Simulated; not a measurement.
# Timings for C2H7FO2Si2: PBE, CCSD(T) and more

C2H7FO2Si2 (SMILES O[SiH](O)C=C[SiH2]F) has 14 atoms, and is taken here as neutral and with spin multiplicity 1. A run at the CCSD(T)/def2-TZVPP level (337 basis functions) took 8.0 s, on one NVIDIA H100 GPU and 2 threads of an AMD EPYC 7R13 (Zen 3). Every run below took under ten seconds.

Neighbour distances include: Si–F 1.61 Å, Si–O 1.64 Å, Si–C 1.85 to 1.87 Å, C–C 1.34 Å. Single points, run with an electronic-structure code. Hardware for each run: one NVIDIA H100 GPU and 2 threads of an AMD EPYC 7R13 (Zen 3).

| Method | Basis | Energy (hartree) | Correlation energy (hartree) | HOMO–LUMO gap (eV) | Dipole (D) | Wall time | Notes |
| --- | --- | --- | --- | --- | --- | --- | --- |
| PBE-D4 | def2-TZVPP (337 functions) | −909.35868 | – | 4.53 | 1.02 | 3.9 s | also forces |
| r²SCAN-D4 | def2-TZVPP (337 functions) | −909.80656 | – | 5.00 | 1.05 | 4.3 s | also forces |
| B3LYP-D4 | def2-TZVPP (337 functions) | −910.08470 | – | 6.52 | 1.16 | 4.3 s | also forces |
| PBE0-D4 | def2-TZVPP (337 functions) | −909.42582 | – | 6.89 | – | 3.2 s |  |
| ωB97X-V | def2-TZVPP (337 functions) | −909.81752 | – | 11.49 | – | 3.6 s |  |
| B2PLYP | def2-TZVPP (337 functions) | −909.56011 | – | – | – | 2.8 s | 15 frozen orbitals |
| MP2 | def2-QZVPP (635 functions) | −908.59772 | −1.38971 | – | – | 5.5 s | 15 frozen orbitals |
| CCSD(T) | def2-TZVPP (337 functions) | −908.55272 | −1.37892 | – | – | 8.0 s | 15 frozen orbitals |

No ratio to PBE-D4/def2-TZVPP is drawn for the higher levels, because of different settings or a GPU on a shared host.

The CCSD(T)/def2-TZVPP run was launched with `dft run in.yaml --threads 2 --pin off --events-out ev --progress --plain --max-ram 22528MiB --backend cuda --devices 0, --max-vram 18GiB`.

Each time is the wall time of a single run on a shared host, where other jobs can slow it. Other jobs may have used the GPU too. The program was a development build of December 2026, and later builds may differ in speed. Unless noted, its times include a search for a lower state from other starts. Results belong to these settings; their convergence is not shown here.
